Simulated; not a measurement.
# Na2Br2 at 4 levels of theory: results, times and hardware

Na2Br2 has 4 atoms, and is taken here with a charge of −1 and with spin multiplicity 2. A run at the B2PLYP/def2-SVP level (94 basis functions) took 8.0 s, on 4 threads of an Arm Neoverse V1. Every run below took under a minute.

Neighbour distances: Na–Br 2.70 Å, Na–Na 3.29 Å. Single points, run with an electronic-structure code. Settings: unrestricted; no search from other starts. Hardware for each run: 4 threads of an Arm Neoverse V1.
- PBE-D4 (def2-TZVPD, 184 functions; started from an earlier run): 5.5 s; energy −5472.12696 hartree
- r²SCAN-D4 (def2-TZVPD, 184 functions; started from an earlier run): 13 s; energy −5473.04561 hartree
- PBE0-D4 (def2-TZVPD, 184 functions; started from an earlier run): 9.5 s; energy −5472.33583 hartree
- B2PLYP (def2-SVP, 94 functions; 20 frozen orbitals; also forces): 8.0 s; energy −5471.34419 hartree

No ratio to PBE-D4/def2-TZVPD is drawn for r²SCAN-D4/def2-TZVPD, PBE0-D4/def2-TZVPD or B2PLYP/def2-SVP, because of different settings or a start from an earlier run. The highest filled level lies above zero in at least one run, where the extra charge is then held only by the finite basis.

The B2PLYP/def2-SVP run was launched with `dft run in.yaml --threads 4 --pin off --events-out ev --progress --plain --max-ram 3916MiB`.

Times are wall-clock times, each measured once on a host shared with other jobs, which makes it rough. The program was a development build of December 2026, and later builds may differ in speed. The results hold for the settings shown, and need not be converged.
